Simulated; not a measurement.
# What PBE and HSE06 cost for K2Ag4S3

The system is a crystal of composition K2Ag4S3. A run at the HSE06 level (18 atoms, 4×4×2 k mesh) finished in 3.2 min, on one NVIDIA H100 GPU and 5 threads of an AMD EPYC 7R13 (Zen 3).

Cell: 18 atoms, space group C2/m, edges of 9.040, 9.040 and 11.585 Å, angles of 107.7°, 107.7° and 27.3°, 22.91 Å³ per atom. Single points with forces, stress and bands on a path, computed with an electronic-structure code. Settings: no spin polarisation. Hardware for each run: one NVIDIA H100 GPU and 5 threads of an AMD EPYC 7R13 (Zen 3).

| Method | Basis | k mesh | Gap (eV) | Pressure (GPa) | Largest force (eV/Å) | Wall time | Notes |
| --- | --- | --- | --- | --- | --- | --- | --- |
| PBE | PAW, 420 eV | 6×6×2 | 0.11 | 1.2 | 0.074 | 28 s |  |
| r²SCAN | PAW, 500 eV | 6×6×2 | 0.38 | 0.0 | 0.003 | 34 s |  |
| HSE06 | PAW, 420 eV | 4×4×2 | 0.89 | 0.7 | 0.162 | 3.2 min | also fields on a grid |

No ratio to PBE is drawn for r²SCAN or HSE06, since the runs differ in settings. A busy host probably lengthened the runs of PBE and r²SCAN.

Starting cell: 18 atoms, space group C2/m, edges of 9.167, 9.167 and 11.718 Å, angles of 107.9°, 107.9° and 27.1°, 23.61 Å³ per atom. Relaxation of cell and atoms, computed with an electronic-structure code. Further output: fields on a grid. Settings: plane waves to 500 eV with PAW; a 6×6×2 k mesh; no spin polarisation. r²SCAN took 47 s on one NVIDIA H100 GPU and 5 threads of an AMD EPYC 7R13 (Zen 3). Result: relaxed volume 22.91 Å³/atom, gap 0.38 eV.

Times are wall-clock times, each measured once on a shared host, where other jobs can slow it. Other jobs may have used the GPU too. The times of the program are those of a development build of December 2026. Gaps are read on the k mesh, which can miss the band edges. The results hold for the settings shown, and need not be converged.
